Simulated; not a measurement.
SrGa31O48 at 2 levels of theory: results, times and hardware

The system is a supercell of composition SrGa31O48. A run at the r²SCAN level (80 atoms, 1×1×1 k mesh) took 25 s, on 8 threads of an Intel Xeon Platinum 8488C (Sapphire Rapids). Every run below took under a minute.

Cell: 80 atoms, edges of 10.798 Å, angles of 55.9°, 10.06 Å³ per atom. Single points with forces, run with an electronic-structure code. Settings: a 1×1×1 k mesh; spin-polarised; total moment held. Hardware for each run: 8 threads of an Intel Xeon Platinum 8488C (Sapphire Rapids).

Method  Basis                         Gap (eV)  Largest force (eV/Å)  Net moment (μB)  Wall time  Notes
PBE     PAW (an earlier set), 420 eV  0.14      0.030                 1.00             5.2 s      started from an earlier run
r²SCAN  PAW (an earlier set), 500 eV  0.26      0.357                 1.00             25 s

No cost ratio is given, since the runs differ in settings.

The r²SCAN run was launched with:
    dft run input.yaml --threads 8 --pin off --max-ram 19783MiB --backend cpu --events-out ev --progress --plain --runs-dir out

Each time is the wall time of a single run on a shared host, where other jobs can slow it. The times of the program are those of a development build of December 2026. With spin, its times can include a search for a lower state. Gaps lie between the cell's highest filled and lowest empty level on the k mesh. The 1×1×1 mesh is coarse, and a denser one would cost more. The results hold for the settings shown, and need not be converged.
